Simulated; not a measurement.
# The cost of calculations on CH3AlF2

CH3AlF2 (SMILES [F][AlH-]1[CH2][F+]1) has 7 atoms, and is taken here as neutral and with spin multiplicity 1. A run at the CCSD(T)/def2-TZVP level (148 basis functions) took 44 s, on 1 thread of an Arm Neoverse V1. Every run below took under a minute.

Neighbour distances include: Al–F 1.67 to 1.97 Å, Al–C 1.94 Å, C–F 1.52 Å, Al–H 1.57 Å. Single points, run with an electronic-structure code. Hardware for each run: 1 thread of an Arm Neoverse V1.
- PBE0 (def2-TZVPD, 187 functions; also forces): 9.0 s; energy −481.83612 hartree, HOMO–LUMO gap 7.81 eV, dipole 2.62 D
- CCSD(T) (def2-TZVP, 148 functions; 8 frozen orbitals): 44 s; energy −481.36476 hartree, correlation energy −0.78822 hartree

No ratio is drawn from the two times, since the runs differ in settings.

Another geometry was used too. Neighbour distances include: Al–F 1.64 to 1.90 Å, Al–C 1.99 Å, C–F 1.51 Å, Al–H 1.51 Å. Single point, run with an electronic-structure code. Settings: def2-SVP (75 functions); no search from other starts. r²SCAN-D4 took 1.8 s on 1 thread of an Arm Neoverse V1. Result: energy −481.67140 hartree.

The CCSD(T)/def2-TZVP run was launched with `dft run input.yaml --threads 1 --pin off --max-ram 2610MiB --events-out events.jsonl --progress --plain --runs-dir runs`.

Times are wall-clock times, each measured once on a shared host, where other jobs can slow it. The times of the program are those of a development build of December 2026. Unless noted, its times include a search for a lower state from other starts. The results hold for the settings shown, and need not be converged.
